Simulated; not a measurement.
# Timings for C2H8O2Sn: HF and r²SCAN

C2H8O2Sn has 13 atoms, and is taken here as neutral and with spin multiplicity 1. A run at the r²SCAN-D4/def2-SVP level (122 basis functions) needed 2.1 s, on 2 threads of an Arm Neoverse V2. Every run below took under ten seconds.

Neighbour distances include: Sn–O 2.07 Å, Sn–C 2.29 Å, C–O 1.42 Å, O–H 0.95 to 0.96 Å. No bond of normal length joins CH4O and CH4OSn, which come within 2.61 Å. Single points, computed with an electronic-structure code. Each run used 2 threads of an Arm Neoverse V2.
- r²SCAN-D4 (def2-SVP, 122 functions; no search from other starts; core potential): 2.1 s; energy −445.54965 hartree
- HF (STO-3G, 55 functions): 0.44 s; energy −6190.40222 hartree

No ratio is drawn from the two times, since the runs differ in settings.

The r²SCAN-D4/def2-SVP run was launched with `dft run input.yaml --threads 2 --pin off --max-ram 4350MiB --events-out events.jsonl --progress --plain --runs-dir runs`.

Each time is the wall time of a single run on a host shared with other jobs, which makes it rough. The times of the program are those of a development build of December 2026. Unless noted, its times include a search for a lower state from other starts. Results belong to these settings; their convergence is not shown here.
